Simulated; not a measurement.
# Timings for Cs2F3: PBE, PBE0 and more

Cs2F3 has 5 atoms, and is taken here with a charge of −1 and with spin multiplicity 1. A run at the PBE0-D4/def2-TZVPD level (184 basis functions) needed 5.5 s, on 4 threads of an Arm Neoverse V1, building on an earlier run. Every run below took under a minute.

Neighbour distances: Cs–Cs 4.10 Å, Cs–F 2.61 to 2.82 Å. Single points, computed with an electronic-structure code. Settings: def2-TZVPD (184 functions); no search from other starts; core potential; started from an earlier run. Each run used 4 threads of an Arm Neoverse V1.

| Method | Energy (hartree) | HOMO–LUMO gap (eV) | Wall time |
| --- | --- | --- | --- |
| PBE-D4 | −339.86738 | 0.01 | 11 s |
| r²SCAN-D4 | −340.02447 | 0.03 | 18 s |
| PBE0-D4 | −339.82974 | 1.25 | 5.5 s |

No ratio to PBE-D4 is drawn for r²SCAN-D4 or PBE0-D4, because of a start from an earlier run. The highest filled level lies above zero in at least one run, where the extra charge is then held only by the finite basis.

The PBE0-D4 run was launched with `dft run in.yaml --threads 4 --pin off --events-out ev --progress --plain --max-ram 3916MiB`.

Each time is the wall time of a single run on a shared host, where other jobs can slow it. The program was a development build of December 2026, and later builds may differ in speed. Results belong to these settings; their convergence is not shown here.
